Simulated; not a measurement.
# What LDA and CCSD(T) cost for CH2Cl2O2

CH2Cl2O2 (SMILES OC(O)(Cl)Cl) has 7 atoms, and is taken here as neutral and with spin multiplicity 1. A run at the CCSD(T)/def2-TZVPP level (205 basis functions) took 2.4 min, on 2 threads of an Arm Neoverse V1.

Neighbour distances: C–Cl 1.79 Å, C–O 1.36 Å, O–H 0.97 Å. Single points, computed with an electronic-structure code. Hardware for each run: 2 threads of an Arm Neoverse V1.

| Method | Basis | Energy (hartree) | Correlation energy (hartree) | HOMO–LUMO gap (eV) | Dipole (D) | Wall time | Notes |
| --- | --- | --- | --- | --- | --- | --- | --- |
| LDA | def2-TZVPP (205 functions) | −1105.88833 | – | 5.96 | – | 1.6 s |  |
| BLYP-D4 | def2-TZVPP (205 functions) | −1110.23514 | – | 5.97 | – | 2.7 s |  |
| B97M-V | def2-TZVPP (205 functions) | −1109.97943 | – | 6.84 | – | 11 s |  |
| r²SCAN-D4 | def2-TZVPP (205 functions) | −1110.11466 | – | 6.58 | 2.38 | 7.0 s | also forces |
| HSE06-D4 | def2-TZVPP (205 functions) | −1109.74365 | – | 7.86 | – | 5.0 s |  |
| LC-ωPBE | def2-TZVPP (205 functions) | −1109.90350 | – | 14.05 | – | 3.4 s |  |
| PBE0-D4 | def2-TZVPP (205 functions) | −1109.76772 | – | 8.66 | – | 6.0 s |  |
| PBE-QIDH | def2-TZVPP (205 functions) | −1109.56819 | – | – | – | 8.0 s | 13 frozen orbitals |
| MP2 | def2-QZVPP (371 functions) | −1109.00002 | −1.11396 | – | – | 33 s | 13 frozen orbitals |
| RPA@PBE | def2-TZVPP (205 functions) | −1109.38296 | −1.59252 | – | – | 7.0 s | 13 frozen orbitals |
| CCSD(T) | def2-TZVPP (205 functions) | −1108.95265 | −1.10056 | – | – | 2.4 min | 13 frozen orbitals |

With matching settings and hardware, PBE-QIDH/def2-TZVPP took about 5.0 times as long as LDA/def2-TZVPP, RPA@PBE/def2-TZVPP about 4.4 times and CCSD(T)/def2-TZVPP about 90 times. No ratio to LDA/def2-TZVPP is drawn for r²SCAN-D4/def2-TZVPP or MP2/def2-QZVPP, since the runs differ in settings.

The CCSD(T)/def2-TZVPP run was launched with `dft run in.yaml --threads 2 --pin off --events-out ev --progress --plain --max-ram 4352MiB`.

Times are wall-clock times, each measured once on a host shared with other jobs, which makes it rough. The times of the program are those of a development build of December 2026. Unless noted, its times include a search for a lower state from other starts. The results hold for the settings shown, and need not be converged.
